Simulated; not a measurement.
# WH6OF2: results and run times by method

WH6OF2 has 10 atoms, and is taken here as neutral and with spin multiplicity 1. A geometry optimisation at the BHLYP-D4/def2-SVP level (104 basis functions) took 54 s, on 2 threads of an Intel Xeon Platinum 8259CL (Cascade Lake). Every run below took under five minutes.

Neighbour distances at the start include: W–F 1.82 Å, W–O 1.98 Å, W–H 1.67 to 1.70 Å, F–H 0.93 Å. No bond of normal length joins WH5OF and HF, which come within 1.69 Å. Geometry optimisation, computed with an electronic-structure code. Settings: def2-SVP (104 functions); core potential. BHLYP-D4 took 54 s on 2 threads of an Intel Xeon Platinum 8259CL (Cascade Lake). Result: energy −345.13272 hartree, dipole 1.52 D.

Neighbour distances at the start include: W–F 1.90 Å, W–O 1.94 Å, W–H 1.67 to 1.69 Å, F–H 0.94 Å. No bond of normal length joins WH5OF and HF, which come within 2.21 Å. Geometry optimisation, run with an electronic-structure code. Settings: def2-SVP (104 functions); core potential. PBE-D4 took 88 s on 2 threads of an Arm Neoverse V1. Result: energy −345.18988 hartree, dipole 3.72 D.

The BHLYP-D4 run was launched with `dft run input.yaml --threads 2 --pin off --max-ram 3072MiB --backend cpu --events-out ev --progress --plain --runs-dir out`.

Times are wall-clock times, each measured once on a host shared with other jobs, which makes it rough. The program was a development build of December 2026, and later builds may differ in speed. Unless noted, its times include a search for a lower state from other starts. Results belong to these settings; their convergence is not shown here.
